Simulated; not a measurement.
# Timings for C3H6InN: r²SCANh and PBE0

C3H6InN (SMILES NC#C[CH2][InH2]) has 11 atoms, and is taken here as neutral and with spin multiplicity 1. A geometry optimisation at the PBE0-D4/def2-TZVP level (210 basis functions) finished in 2.6 min, on 4 threads of an Arm Neoverse V1. Every run below took under five minutes.

Neighbour distances at the start include: In–C 2.28 Å, C–N 1.35 Å, C–C 1.21 to 1.43 Å, In–H 1.76 to 1.78 Å. Geometry optimisations, computed with an electronic-structure code. Settings: core potential.

| Method | Basis | Energy (hartree) | Dipole (D) | Wall time | Hardware |
| --- | --- | --- | --- | --- | --- |
| PBE0-D4 | def2-TZVP (210 functions) | −362.57589 | 1.75 | 2.6 min | 4 threads, Arm Neoverse V1 |
| r²SCANh-D4 | def2-SVP (112 functions) | −362.52092 | 1.96 | 69 s | 2 threads, AMD EPYC 9R45 (Zen 5) |

No cost ratio is given, since the runs differ in hardware and settings.

The PBE0-D4/def2-TZVP run was launched with `dft run in.yaml --threads 4 --pin off --events-out ev --progress --plain --max-ram 10444MiB`.

Each time is the wall time of a single run on a host shared with other jobs, which makes it rough. The times of the program are those of a development build of December 2026. Unless noted, its times include a search for a lower state from other starts. Results belong to these settings; their convergence is not shown here.
